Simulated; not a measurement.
How long does r²SCAN take for LiRuO3?

The system is a crystal of composition LiRuO3. A run at the r²SCAN level (5 atoms, 10×10×10 k mesh) needed 14 s, on 1 thread of an Arm Neoverse V1. Every run below took under a minute.

Cell: 5 atoms, space group Pm-3m, edges of 3.835 Å, angles of 90°, 11.28 Å³ per atom. Single points with forces and stress, run with an electronic-structure code. Settings: a 10×10×10 k mesh; no spin polarisation. Each one ran with 1 thread of an Arm Neoverse V1.

Method  Basis        Gap (eV)  Pressure (GPa)  Wall time  Notes
PBE     PAW, 420 eV  none      −2.2            5.2 s
r²SCAN  PAW, 500 eV  none      −6.5            14 s       also fields on a grid

No cost ratio is given, since the runs differ in settings.

The r²SCAN run was launched with:
    dft run input.yaml --threads 1 --pin off --max-ram 2560MiB --backend cpu --events-out ev --progress --plain --runs-dir out

Times are wall-clock times, each measured once on a host shared with other jobs, which makes it rough. The program was a development build of December 2026, and later builds may differ in speed. Results belong to these settings; their convergence is not shown here.
